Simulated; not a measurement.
# The cost of calculations on AlSiHO2

AlSiHO2 (SMILES [O]1[AlH-]2[O][Si+]12) has 5 atoms, and is taken here as neutral and with spin multiplicity 3, which need not be its ground state. A run at the PBE0/def2-TZVPD level (175 basis functions) finished in 12 s, on 1 thread of an Arm Neoverse V1. Every run below took under a minute.

Neighbour distances: Al–Si 2.45 Å, Si–O 1.71 Å, Al–O 1.75 Å, Al–H 1.57 Å. Single point, computed with an electronic-structure code. Settings: def2-TZVPD (175 functions); unrestricted. PBE0 took 12 s on 1 thread of an Arm Neoverse V1. Result: energy −682.68633 hartree.

Another geometry was used too. Neighbour distances: Al–Si 2.43 Å, Si–O 1.70 Å, Al–O 1.73 Å, Al–H 1.49 Å. Single point, run with an electronic-structure code. Settings: def2-SVP (69 functions); unrestricted; no search from other starts. r²SCAN-D4 took 3.9 s on 1 thread of an Arm Neoverse V1. Result: energy −682.57494 hartree.

The PBE0/def2-TZVPD run was launched with `dft run input.yaml --threads 1 --pin off --max-ram 2610MiB --events-out events.jsonl --progress --plain --runs-dir runs`.

Times are wall-clock times, each measured once on a shared host, where other jobs can slow it. The times of the program are those of a development build of December 2026. Unless noted, its times include a search for a lower state from other starts. The results hold for the settings shown, and need not be converged.
